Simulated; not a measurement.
# C4H8Si at 2 levels of theory: results, times and hardware

C4H8Si (SMILES [SiH3]C1C2CC12) has 13 atoms, and is taken here as neutral and with spin multiplicity 1. A run at the r²SCAN-D4/def2-SVP level (114 basis functions) needed 2.2 s, on 2 threads of an Intel Xeon at 2.7 GHz. Every run below took under ten seconds.

Neighbour distances: Si–C 1.88 Å, C–C 1.48 to 1.50 Å, Si–H 1.46 Å, C–H 1.07 to 1.09 Å. Single points, run with an electronic-structure code. Hardware for each run: 2 threads of an Intel Xeon at 2.7 GHz.

| Method | Basis | Energy (hartree) | Wall time | Notes |
| --- | --- | --- | --- | --- |
| r²SCAN-D4 | def2-SVP (114 functions) | −446.31170 | 2.2 s | no search from other starts |
| HF | STO-3G (37 functions) | −439.78412 | 0.22 s |  |

No ratio is drawn from the two times, since the runs differ in settings.

The r²SCAN-D4/def2-SVP run was launched with `dft run input.yaml --threads 2 --pin off --max-ram 4350MiB --events-out events.jsonl --progress --plain --runs-dir runs`.

Each time is the wall time of a single run on a shared host, where other jobs can slow it. The program was a development build of December 2026, and later builds may differ in speed. Unless noted, its times include a search for a lower state from other starts. The results hold for the settings shown, and need not be converged.
